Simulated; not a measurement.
# The cost of calculations on C4H4BFSe

C4H4BFSe (SMILES Bc1ccc(F)[se]1) has 11 atoms, and is taken here as neutral and with spin multiplicity 1. A run at the CCSD(T)/def2-SVP level (136 basis functions) took 90 s, on 2 threads of an Intel Xeon at 2.5 GHz (Skylake/Cascade Lake). Every run below took under five minutes.

Neighbour distances include: C–Se 1.87 to 1.90 Å, C–F 1.32 Å, C–C 1.38 to 1.42 Å, B–C 1.51 Å. Single points, run with an electronic-structure code. Each one ran with 2 threads of an Intel Xeon at 2.5 GHz (Skylake/Cascade Lake).
- MP2 (def2-TZVPP, 290 functions; 15 frozen orbitals): 42 s; energy −2679.07314 hartree, correlation energy −1.24707 hartree
- CCSD(T) (def2-SVP, 136 functions; 15 frozen orbitals): 90 s; energy −2678.29375 hartree, correlation energy −1.08994 hartree

No ratio is drawn from the two times, since the runs differ in settings.

Another geometry was used too. Neighbour distances include: C–Se 1.85 to 1.90 Å, C–F 1.33 Å, C–C 1.36 to 1.40 Å, B–C 1.52 Å. Single point, computed with an electronic-structure code. Settings: def2-SVP (136 functions); no search from other starts. r²SCAN-D4 took 6.0 s on 2 threads of an Intel Xeon at 2.5 GHz (Skylake/Cascade Lake). Result: energy −2680.38103 hartree, HOMO–LUMO gap 3.68 eV.

The CCSD(T)/def2-SVP run was launched with `dft run input.yaml --threads 2 --pin off --max-ram 5220MiB --events-out events.jsonl --progress --plain --runs-dir runs`.

Each time is the wall time of a single run on a shared host, where other jobs can slow it. The program was a development build of December 2026, and later builds may differ in speed. Unless noted, its times include a search for a lower state from other starts. The results hold for the settings shown, and need not be converged.
